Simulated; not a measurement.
# Timings for SiC: PBEsol, HSE06 and more

The system is a periodic cell of composition SiC. A run at the HSE06 level (64 atoms, 1×1×1 shifted k mesh) took 13 s, on one NVIDIA GB300 GPU and 8 threads of an Arm Neoverse V2.

Cell: 64 atoms, space group P1, edges of 8.993, 8.993 and 8.714 Å, angles of 90°, 11.01 Å³ per atom. Single points with forces, populations and analysis of states, run with an electronic-structure code. Settings: a 1×1×1 shifted k mesh; no spin polarisation; symmetry off. Each one ran with one NVIDIA GB300 GPU and 8 threads of an Arm Neoverse V2.

| Method | Basis | Gap (eV) | Largest force (eV/Å) | Wall time | Notes |
| --- | --- | --- | --- | --- | --- |
| PBEsol | PAW, 420 eV | 1.45 | 10.978 | 2.8 s | also stress |
| r²SCAN | PAW, 500 eV | 1.85 | 11.188 | 4.4 s |  |
| HSE06 | PAW, 420 eV | – | 11.353 | 13 s |  |

No ratio to PBEsol is drawn for r²SCAN or HSE06, since the runs differ in settings. At one k point in this cell, the results of HSE06 may be off. The forces show that the atoms are well away from equilibrium.

Each time is the wall time of a single run on a host shared with other jobs, which makes it rough. Other jobs may have used the GPU too. The program was a development build of December 2026, and later builds may differ in speed. Gaps are read on the k mesh, which can miss the band edges. The 1×1×1 mesh is coarse, and a denser one would cost more. Results belong to these settings; their convergence is not shown here.
